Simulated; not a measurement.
The cost of calculations on CH6NSn

CH6NSn (SMILES C[NH][SnH2+]) has 9 atoms, and is taken here with a charge of +1 and with spin multiplicity 1. A run at the CCSD(T)/def2-TZVPP level (196 basis functions) took 80 s, on 2 threads of an AMD EPYC 7R43 (Zen 3).

Neighbour distances include: Sn–N 1.93 Å, C–N 1.46 Å, Sn–H 1.68 Å, N–H 1.01 Å. Single points, computed with an electronic-structure code. Settings: def2-TZVPP (196 functions); core potential. Each run used 2 threads of an AMD EPYC 7R43 (Zen 3).

Method     Energy (hartree)  Correlation energy (hartree)  HOMO–LUMO gap (eV)  Wall time  Notes
PBE-D4     −310.38537        –                             –                   1.9 s
r²SCAN-D4  −310.53218        –                             –                   3.5 s
B3LYP-D4   −310.59720        –                             –                   2.5 s
PBE0-D4    −310.40280        –                             4.99                2.6 s
ωB97M-V    −310.40439        –                             –                   7.5 s
CCSD(T)    −309.67258        −0.74959                      –                   80 s       6 frozen orbitals

At the same numerical settings on the same kind of machine, r²SCAN-D4 took about 1.8 times as long as PBE-D4, ωB97M-V about 3.9 times and CCSD(T) about 41 times.

The CCSD(T) run was launched with:
    dft run in.yaml --threads 2 --pin off --events-out ev --progress --plain --max-ram 4352MiB

Times are wall-clock times, each measured once on a shared host, where other jobs can slow it. The times of the program are those of a development build of December 2026. Unless noted, its times include a search for a lower state from other starts. Results belong to these settings; their convergence is not shown here.
